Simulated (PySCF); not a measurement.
# PtN2O2F2 at 4 levels of theory: results, times and hardware

PtN2O2F2 has 7 atoms, and is taken here as neutral and with spin multiplicity 1. A run at the B3LYP level (116 basis functions) finished in 6.3 s in PySCF, on 2 threads of an Arm Neoverse V1, building on an earlier run.

Neighbour distances: Pt–F 1.95 Å, Pt–N 1.87 Å, N–O 1.17 Å. Single points with forces, computed with PySCF 2.14.0. Settings: Pt def2-SVP with ECP60, F def2-SVP, N def2-SVP, O def2-SVP (116 functions); density fitting; started from an earlier run. Each one ran with 2 threads of an Arm Neoverse V1.
- revPBE: 6.6 s; energy −578.49208 hartree, HOMO–LUMO gap 0.75 eV, dipole 4.82 D
- M06-L: 10 s; energy −578.52838 hartree, HOMO–LUMO gap 0.81 eV, dipole 5.10 D
- B3LYP: 6.3 s; energy −578.50709 hartree, HOMO–LUMO gap 1.79 eV, dipole 5.59 D
- CAM-B3LYP: 9.3 s; energy −578.25027 hartree, HOMO–LUMO gap 4.02 eV, dipole 6.09 D

No ratio to revPBE is drawn for M06-L, B3LYP or CAM-B3LYP, because of a start from an earlier run.

The B3LYP run was launched with `OMP_NUM_THREADS=2 python run.py`.

Times are wall-clock times, each measured once on a host shared with other jobs, which makes it rough. The results hold for the settings shown, and need not be converged.
